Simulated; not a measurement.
# AlH2SeCl3: results and run times by method

AlH2SeCl3 (SMILES Cl[SeH+][AlH-]([Cl])[Cl]) has 7 atoms, and is taken here as neutral and with spin multiplicity 1. A run at the CCSD(T)/def2-SVP level (114 basis functions) needed 11 s, on 2 threads of an Arm Neoverse V2. Every run below took under a minute.

Neighbour distances include: Se–Cl 2.19 Å, Al–Se 2.59 Å, Al–Cl 2.11 to 2.17 Å, Se–H 1.48 Å. Single points, computed with an electronic-structure code. Each run used 2 threads of an Arm Neoverse V2.
- MP2 (def2-TZVPP, 244 functions; 29 frozen orbitals): 8.4 s; energy −4022.54724 hartree, correlation energy −0.92823 hartree
- CCSD(T) (def2-SVP, 114 functions; 29 frozen orbitals): 11 s; energy −4021.52825 hartree, correlation energy −0.76930 hartree

No cost ratio is given, since the runs differ in settings.

Another geometry was used too. Neighbour distances include: Se–Cl 2.11 Å, Al–Se 2.79 Å, Al–Cl 2.03 to 2.04 Å, Se–H 1.46 Å. Single point, computed with an electronic-structure code. Settings: def2-SVP (114 functions); no search from other starts. r²SCAN-D4 took 2.4 s on 2 threads of an Arm Neoverse V2. Result: energy −4025.00003 hartree, HOMO–LUMO gap 3.35 eV.

The CCSD(T)/def2-SVP run was launched with `dft run input.yaml --threads 2 --pin off --max-ram 5220MiB --events-out events.jsonl --progress --plain --runs-dir runs`.

Times are wall-clock times, each measured once on a shared host, where other jobs can slow it. The times of the program are those of a development build of December 2026. Unless noted, its times include a search for a lower state from other starts. Results belong to these settings; their convergence is not shown here.
